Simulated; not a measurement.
CH2BrF3Si: results and run times by method

CH2BrF3Si has 8 atoms, and is taken here as neutral and with spin multiplicity 1. A run at the r²SCAN-D4/def2-SVP level (116 basis functions) took 3.9 s, on 2 threads of an Intel Xeon Platinum 8488C (Sapphire Rapids).

Neighbour distances: Si–F 1.58 Å, Si–C 1.84 Å, C–H 1.08 Å. No bond of normal length joins CH2F3Si and Br, which come within 3.79 Å. Single points, computed with an electronic-structure code. Hardware for each run: 2 threads of an Intel Xeon Platinum 8488C (Sapphire Rapids).

Method     Basis                     Energy (hartree)  Wall time  Notes
r²SCAN-D4  def2-SVP (116 functions)  −3201.68066       3.9 s      no search from other starts
HF         STO-3G (49 functions)     −3162.72139       0.75 s

No ratio is drawn from the two times, since the runs differ in settings.

The r²SCAN-D4/def2-SVP run was launched with:
    dft run input.yaml --threads 2 --pin off --max-ram 4350MiB --events-out events.jsonl --progress --plain --runs-dir runs

Times are wall-clock times, each measured once on a host shared with other jobs, which makes it rough. The program was a development build of December 2026, and later builds may differ in speed. Unless noted, its times include a search for a lower state from other starts. The results hold for the settings shown, and need not be converged.
